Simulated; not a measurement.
# Timings for CH2AgSn: HF and r²SCAN

CH2AgSn (SMILES [CH2]=[Sn+][Ag]) has 5 atoms, and is taken here with a charge of +1 and with spin multiplicity 1. A run at the r²SCAN-D4/def2-SVP level (81 basis functions) needed 1.6 s, on 2 threads of an Arm Neoverse V1. Every run below took under ten seconds.

Neighbour distances: Ag–Sn 3.02 Å, Sn–C 2.11 Å, C–H 1.11 to 1.12 Å. Single points, run with an electronic-structure code. Each one ran with 2 threads of an Arm Neoverse V1.

| Method | Basis | Energy (hartree) | Wall time | Notes |
| --- | --- | --- | --- | --- |
| r²SCAN-D4 | def2-SVP (81 functions) | −400.29474 | 1.6 s | no search from other starts; core potential |
| HF | STO-3G (61 functions) | −11148.08017 | 3.6 s |  |

No ratio is drawn from the two times, since the runs differ in settings.

The r²SCAN-D4/def2-SVP run was launched with `dft run input.yaml --threads 2 --pin off --max-ram 4350MiB --events-out events.jsonl --progress --plain --runs-dir runs`.

Each time is the wall time of a single run on a shared host, where other jobs can slow it. The times of the program are those of a development build of December 2026. Unless noted, its times include a search for a lower state from other starts. Results belong to these settings; their convergence is not shown here.
